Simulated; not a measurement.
# How long does PBE0 take for C2H14NO3Si3Ta?

C2H14NO3Si3Ta has 24 atoms, and is taken here with a charge of +1 and with spin multiplicity 2. A run at the PBE0-D4/def2-TZVP level (421 basis functions) finished in 9.0 s, on one NVIDIA H100 GPU and 2 threads of an AMD EPYC 7R13 (Zen 3).

Neighbour distances include: Ta–Si 3.49 to 3.50 Å, Ta–O 1.93 Å, Ta–N 1.78 Å, Si–O 1.67 Å. Single points, computed with an electronic-structure code. Settings: def2-TZVP (421 functions); unrestricted; no search from other starts; density fitting; core potential. Hardware for each run: one NVIDIA H100 GPU and 2 threads of an AMD EPYC 7R13 (Zen 3).
- LDA (started from an earlier run): 7.5 s; energy −1284.30325 hartree
- PBE-D4 (started from an earlier run): 8.1 s; energy −1289.93355 hartree
- r²SCAN-D4 (started from an earlier run): 10 s; energy −1290.53142 hartree
- PBE0-D4: 9.0 s; energy −1289.97835 hartree
- ωB97M-V (started from an earlier run): 16 s; energy −1290.45161 hartree

No ratio to PBE-D4 is drawn for r²SCAN-D4, PBE0-D4 or ωB97M-V, because of different settings or a start from an earlier run. A busy host probably lengthened several of these runs.

The PBE0-D4 run was launched with `dft run in.yaml --threads 2 --pin off --events-out ev --progress --plain --max-ram 22528MiB --backend cuda --devices 0, --max-vram 18GiB`.

Times are wall-clock times, each measured once on a shared host, where other jobs can slow it. Other jobs may have used the GPU too. The program was a development build of December 2026, and later builds may differ in speed. Results belong to these settings; their convergence is not shown here.
